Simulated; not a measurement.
How long does CCSD(T) take for Zr2O4?

Zr2O4 has 6 atoms, and is taken here with a charge of +1 and with spin multiplicity 2. A run at the CCSD(T)/def2-SVP level (118 basis functions) finished in 2.3 min, on 4 threads of an Arm Neoverse V1, building on an earlier run. Every run below took under five minutes.

Neighbour distances: Zr–Zr 3.07 Å, Zr–O 1.72 to 2.29 Å, O–O 1.41 Å. Single points, run with an electronic-structure code. Settings: unrestricted; no search from other starts. Each run used 4 threads of an Arm Neoverse V1.

Method     Basis                      Energy (hartree)  Correlation energy (hartree)  Wall time  Notes
BLYP-D4    def2-TZVP (204 functions)  −394.96792        –                             6.0 s      core potential; started from an earlier run
PBE-D4     def2-TZVP (204 functions)  −394.76682        –                             6.0 s      core potential; started from an earlier run; also forces
r²SCAN-D4  def2-TZVP (204 functions)  −394.93190        –                             14 s       core potential; started from an earlier run
HF         STO-3G (74 functions)      −7301.97613       –                             1.8 s
HSE06-D4   def2-TZVP (204 functions)  −394.65601        –                             9.0 s      core potential; started from an earlier run
PBE0-D4    def2-TZVP (204 functions)  −394.67004        –                             9.0 s      core potential; started from an earlier run
ωB97M-V    def2-TZVP (204 functions)  −394.76328        –                             67 s       core potential; started from an earlier run
MP2        def2-TZVP (204 functions)  −394.05266        −1.54884                      7.0 s      4 frozen orbitals; core potential; started from an earlier run
CCSD(T)    def2-SVP (118 functions)   −393.36439        −1.25958                      2.3 min    4 frozen orbitals; core potential; started from an earlier run

No ratio to PBE-D4/def2-TZVP is drawn for the higher levels, since the runs differ in settings.

The CCSD(T)/def2-SVP run was launched with:
    dft run in.yaml --threads 4 --pin off --events-out ev --progress --plain --max-ram 4787MiB

Each time is the wall time of a single run on a shared host, where other jobs can slow it. The program was a development build of December 2026, and later builds may differ in speed. Results belong to these settings; their convergence is not shown here.
